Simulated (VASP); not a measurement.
# K2RhZnF6: results and run times by method

The system is a crystal of composition K2RhZnF6. A run at the r²SCAN+U level (10 atoms, 4×4×4 k mesh) finished in 4.7 min in VASP, with 1 MPI rank on an Intel Xeon Platinum 8488C (Sapphire Rapids).

Cell: 10 atoms, space group Fm-3m, edges of 5.844 Å, angles of 60°, 14.11 Å³ per atom. Single points with forces and stress, run with VASP 6.6.1. Settings: a 4×4×4 k mesh; no spin polarisation. Each one ran with 1 MPI rank on an Intel Xeon Platinum 8488C (Sapphire Rapids).

| Method | Basis | Gap (eV) | Pressure (GPa) | Largest force (eV/Å) | Wall time | Notes |
| --- | --- | --- | --- | --- | --- | --- |
| PBE-D4+U | PAW (F, K_sv, Rh_pv, Zn), 600 eV | none | 7.2 | 1.915 | 72 s | U = 1.33 eV on Rh |
| r²SCAN+U | PAW (F, K_sv, Rh_pv, Zn), 660 eV | none | 5.0 | 2.069 | 4.7 min | U = 1.33 eV on Rh |

No ratio is drawn from the two times, since the runs differ in settings. The forces show that the atoms are well away from equilibrium. The time of r²SCAN+U includes a first step with PBE, which took 74 s.

Each step of the r²SCAN+U run was launched with `mpirun -np 1 vasp_std > vasp.out`.

Times are wall-clock times, each measured once on a shared host, where other jobs can slow it. Results belong to these settings; their convergence is not shown here.
